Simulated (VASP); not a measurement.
# CaTl2Sb2: results and run times by method

The system is a crystal of composition CaTl2Sb2. A run at the r²SCAN level (5 atoms, 8×8×4 k mesh) took 12 min in VASP, with 1 MPI rank on an Intel Xeon.

Starting cell: 5 atoms, space group P-3m1, edges of 4.800, 4.800 and 8.067 Å, angles of 90°, 90° and 120°, 32.19 Å³ per atom. Relaxation of cell and atoms, run with VASP 6.6.1. Settings: plane waves to 600 eV with PAW (Ca_sv, Sb, Tl_d); a 6×6×4 k mesh; no spin polarisation. PBE took 34 min with 1 MPI rank on an AMD EPYC (Zen 5). Result: relaxed volume 33.47 Å³/atom, no gap.

Another cell: 5 atoms, space group P-3m1, edges of 4.817, 4.817 and 8.001 Å, angles of 90°, 90° and 60°, 32.15 Å³ per atom. Single point with forces, stress and fields on a grid, computed with VASP 6.6.1. Settings: plane waves to 520 eV with PAW (Ca_sv, Sb, Tl_d); an 8×8×4 k mesh; no spin polarisation. r²SCAN took 12 min with 1 MPI rank on an Intel Xeon. Result: no gap, pressure 3.2 GPa, largest force 1.090 eV/Å.

The forces show that the atoms are well away from equilibrium. The time of r²SCAN includes a first step with PBE, which took 2.7 min.

Each step of the r²SCAN run was launched with `mpirun -np 1 vasp_std > vasp.out`.

Times are wall-clock times, each measured once on a host shared with other jobs, which makes it rough. The results hold for the settings shown, and need not be converged.
